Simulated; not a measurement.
# How long does r²SCAN take for Si2HO2ClF?

Si2HO2ClF (SMILES [O][SiH](F)O[Si]Cl) has 7 atoms, and is taken here as neutral and with spin multiplicity 2. A run at the r²SCAN-D4/def2-SVP level (101 basis functions) took 2.5 s, on 2 threads of an Intel Xeon Platinum 8488C (Sapphire Rapids). Every run below took under ten seconds.

Neighbour distances: Si–Cl 1.97 Å, Si–F 1.62 Å, Si–O 1.52 to 1.86 Å, Si–H 1.44 Å. Single points, computed with an electronic-structure code. Settings: unrestricted. Each one ran with 2 threads of an Intel Xeon Platinum 8488C (Sapphire Rapids).

| Method | Basis | Energy (hartree) | Wall time | Notes |
| --- | --- | --- | --- | --- |
| r²SCAN-D4 | def2-SVP (101 functions) | −1289.45914 | 2.5 s | no search from other starts |
| HF | STO-3G (43 functions) | −1272.08279 | 1.8 s |  |

No cost ratio is given, since the runs differ in settings.

The r²SCAN-D4/def2-SVP run was launched with `dft run input.yaml --threads 2 --pin off --max-ram 4350MiB --events-out events.jsonl --progress --plain --runs-dir runs`.

Each time is the wall time of a single run on a host shared with other jobs, which makes it rough. The times of the program are those of a development build of December 2026. Unless noted, its times include a search for a lower state from other starts. Results belong to these settings; their convergence is not shown here.
